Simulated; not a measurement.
# The cost of calculations on Ca2Te3

Ca2Te3 has 5 atoms, and is taken here with a charge of +1 and with spin multiplicity 2. A run at the CCSD(T)/def2-SVP level (126 basis functions) finished in 1.7 min, on 4 threads of an AMD EPYC 7B13 (Zen 3), building on an earlier run. Every run below took under five minutes.

Neighbour distances: Te–Te 2.85 Å, Ca–Te 2.88 to 3.07 Å, Ca–Ca 3.39 Å. Single points, computed with an electronic-structure code. Settings: unrestricted; no search from other starts; core potential. Hardware for each run: 4 threads of an AMD EPYC 7B13 (Zen 3).
- PBE-D4 (def2-TZVP, 222 functions; started from an earlier run): 7.0 s; energy −2158.82999 hartree
- r²SCAN-D4 (def2-TZVP, 222 functions; started from an earlier run): 15 s; energy −2159.53137 hartree
- PBE0-D4 (def2-TZVP, 222 functions): 15 s; energy −2158.97090 hartree
- CCSD(T) (def2-SVP, 126 functions; 22 frozen orbitals; started from an earlier run): 1.7 min; energy −2155.01069 hartree, correlation energy −0.61897 hartree

No ratio to PBE-D4/def2-TZVP is drawn for r²SCAN-D4/def2-TZVP, PBE0-D4/def2-TZVP or CCSD(T)/def2-SVP, because of different settings or a start from an earlier run.

The CCSD(T)/def2-SVP run was launched with `dft run in.yaml --threads 4 --pin off --events-out ev --progress --plain --max-ram 4787MiB`.

Times are wall-clock times, each measured once on a host shared with other jobs, which makes it rough. The times of the program are those of a development build of December 2026. Results belong to these settings; their convergence is not shown here.
